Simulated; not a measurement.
# Timings for CH5AlSn: PBE, CCSD(T) and more

CH5AlSn has 8 atoms, and is taken here as neutral and with spin multiplicity 1. A run at the CCSD(T)/def2-TZVPP level (193 basis functions) took 6.7 min, on 4 threads of an Arm Neoverse N1. Every run below took under ten minutes.

Neighbour distances include: Al–Sn 2.63 Å, Sn–C 2.56 Å, Al–C 1.84 Å, Sn–H 1.76 to 1.86 Å. No bond of normal length joins CH4AlSn and H, which come within 1.49 Å. The geometry need not be a minimum. Single points with forces, run with an electronic-structure code. Settings: def2-TZVPP (193 functions); core potential. Each run used 4 threads of an Arm Neoverse N1.

| Method | Energy (hartree) | Correlation energy (hartree) | HOMO–LUMO gap (eV) | Dipole (D) | Wall time | Notes |
| --- | --- | --- | --- | --- | --- | --- |
| PBE-D4 | −497.52177 | – | – | 1.72 | 2.8 s |  |
| B97M-V | −497.65681 | – | – | 1.60 | 13 s |  |
| r²SCAN-D4 | −497.73676 | – | – | 1.81 | 5.5 s |  |
| PBE0-D4 | −497.54880 | – | 3.55 | 1.78 | 4.4 s |  |
| r²SCAN0-D4 | −497.69121 | – | – | 1.86 | 7.0 s |  |
| ωB97M-V | −497.60094 | – | – | 1.92 | 13 s |  |
| CCSD(T) | −496.53259 | −0.64619 | – | – | 6.7 min | 10 frozen orbitals |

On like hardware and at like settings, r²SCAN-D4 took about 2.0 times as long as PBE-D4, ωB97M-V about 4.6 times and CCSD(T) about 140 times.

The CCSD(T) run was launched with `dft run in.yaml --threads 4 --pin off --events-out ev --progress --plain --max-ram 5222MiB`.

Times are wall-clock times, each measured once on a host shared with other jobs, which makes it rough. The times of the program are those of a development build of December 2026. Unless noted, its times include a search for a lower state from other starts. The results hold for the settings shown, and need not be converged.
